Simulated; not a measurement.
# What PBE and CCSD(T) cost for C2H3MgS

C2H3MgS has 7 atoms, and is taken here with a charge of +1 and with spin multiplicity 1. A run at the CCSD(T)/def2-TZVPP level (178 basis functions) finished in 69 s, on 2 threads of an Arm Neoverse V1.

Neighbour distances: Mg–S 2.69 Å, C–S 1.62 to 1.79 Å, Mg–C 2.10 to 2.12 Å, C–H 1.09 Å. Single points, computed with an electronic-structure code. Settings: def2-TZVPP (178 functions). Hardware for each run: 2 threads of an Arm Neoverse V1.
- PBE-D4: 2.5 s; energy −675.62820 hartree
- r²SCAN-D4: 6.0 s; energy −675.92032 hartree
- B3LYP-D4: 3.3 s; energy −676.06507 hartree
- PBE0-D4: 3.5 s; energy −675.68204 hartree, HOMO–LUMO gap 4.75 eV
- ωB97M-V: 12 s; energy −675.95111 hartree
- CCSD(T) (8 frozen orbitals): 69 s; energy −675.11503 hartree, correlation energy −0.74603 hartree

With matching settings and hardware, r²SCAN-D4 took about 2.4 times as long as PBE-D4, ωB97M-V about 4.7 times and CCSD(T) about 28 times.

The CCSD(T) run was launched with `dft run in.yaml --threads 2 --pin off --events-out ev --progress --plain --max-ram 4352MiB`.

Each time is the wall time of a single run on a host shared with other jobs, which makes it rough. The times of the program are those of a development build of December 2026. Unless noted, its times include a search for a lower state from other starts. The results hold for the settings shown, and need not be converged.
